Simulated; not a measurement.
# C7H18AsCuN2 at 3 levels of theory: results, times and hardware

C7H18AsCuN2 has 29 atoms, and is taken here with a charge of +1 and with spin multiplicity 2. A run at the B3LYP-D4/def2-SVP level (279 basis functions) needed 23 s, on 4 threads of an Arm Neoverse V2, building on an earlier run. Every run below took under a minute.

Neighbour distances include: Cu–As 2.24 Å, C–As 1.97 Å, Cu–N 2.05 Å, Cu–C 2.45 Å. Single points, computed with an electronic-structure code. Settings: def2-SVP (279 functions); unrestricted; no search from other starts. Each one ran with 4 threads of an Arm Neoverse V2.

| Method | Energy (hartree) | Wall time | Notes |
| --- | --- | --- | --- |
| PBE-D4 | −4261.42938 | 15 s | started from an earlier run |
| B3LYP-D4 | −4262.63289 | 23 s | started from an earlier run |
| PBE0-D4 | −4261.54550 | 27 s |  |

No ratio to PBE-D4 is drawn for B3LYP-D4 or PBE0-D4, because of different settings or a start from an earlier run.

The B3LYP-D4 run was launched with `dft run in.yaml --threads 4 --pin off --events-out ev --progress --plain --max-ram 6963MiB`.

Times are wall-clock times, each measured once on a shared host, where other jobs can slow it. The times of the program are those of a development build of December 2026. Results belong to these settings; their convergence is not shown here.
